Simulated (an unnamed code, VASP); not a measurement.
SrSnSe3: results and run times by method

The system is a crystal of composition SrSnSe3. A relaxation of cell and atoms at the r²SCAN+rVV10 level (10 atoms, 6×6×4 k mesh) finished in 80 s in the unnamed code, on 4 threads of an Arm Neoverse V1.

Starting cell: 10 atoms, space group P6_3/mmc, edges of 6.949, 6.949 and 6.526 Å, angles of 90°, 90° and 120°, 27.29 Å³ per atom. Relaxation of cell and atoms, run with the unnamed code. Settings: plane waves to 500 eV with PAW; a 6×6×4 k mesh; no spin polarisation. r²SCAN+rVV10 took 80 s on 4 threads of an Arm Neoverse V1. Result: relaxed volume 28.05 Å³/atom, no gap.

The cell is the same as at the start above. Single point with forces and stress, computed with VASP 6.6.1. Settings: plane waves to 500 eV with PAW (Se, Sn_d, Sr_sv); a 6×6×6 k mesh; no spin polarisation; PBEsol with 1 MPI rank on an Intel Xeon (Emerald Rapids). Result: no gap, pressure 0.1 GPa, largest force 0.019 eV/Å.

The r²SCAN+rVV10 run was launched with:
    dft run input.yaml --threads 4 --pin off --max-ram 4608MiB --backend cpu --events-out ev --progress --plain --runs-dir out

Times are wall-clock times, each measured once on a shared host, where other jobs can slow it. The times of the unnamed code are those of a development build of December 2026. Results belong to these settings; their convergence is not shown here.
